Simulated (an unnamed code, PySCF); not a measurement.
# Timings for YNH2F2: r²SCAN and more

YNH2F2 has 6 atoms, and is taken here as neutral and with spin multiplicity 1.

Neighbour distances: Y–F 1.92 Å, Y–N 2.07 Å, Y–H 2.58 Å, N–H 1.03 Å. Single points, computed with the unnamed code. Each run used 2 threads of an Intel Xeon Platinum 8488C (Sapphire Rapids).

| Method | Basis | Energy (hartree) | HOMO–LUMO gap (eV) | Wall time | Notes |
| --- | --- | --- | --- | --- | --- |
| r²SCAN-D4 | def2-SVP (83 functions) | −293.84880 | 3.67 | 1.4 s | no search from other starts; core potential |
| HF | STO-3G (44 functions) | −3548.60302 | – | 0.40 s |  |

No cost ratio is given, since the runs differ in settings.

Neighbour distances: Y–F 1.92 Å, Y–N 2.07 Å, Y–H 2.58 Å, N–H 1.03 Å. Single point, run with PySCF 2.14.0. Settings: def2-TZVPP (177 functions); density fitting; core potential; ωB97M-V. Result: energy −294.12317 hartree, HOMO–LUMO gap 7.99 eV, dipole 5.73 D.

The ωB97M-V/def2-TZVPP run was launched with `python input.py`.

Times are wall-clock times, each measured once on a shared host, where other jobs can slow it. The times of the unnamed code are those of a development build of December 2026. Unless noted, its times include a search for a lower state from other starts. The results hold for the settings shown, and need not be converged.
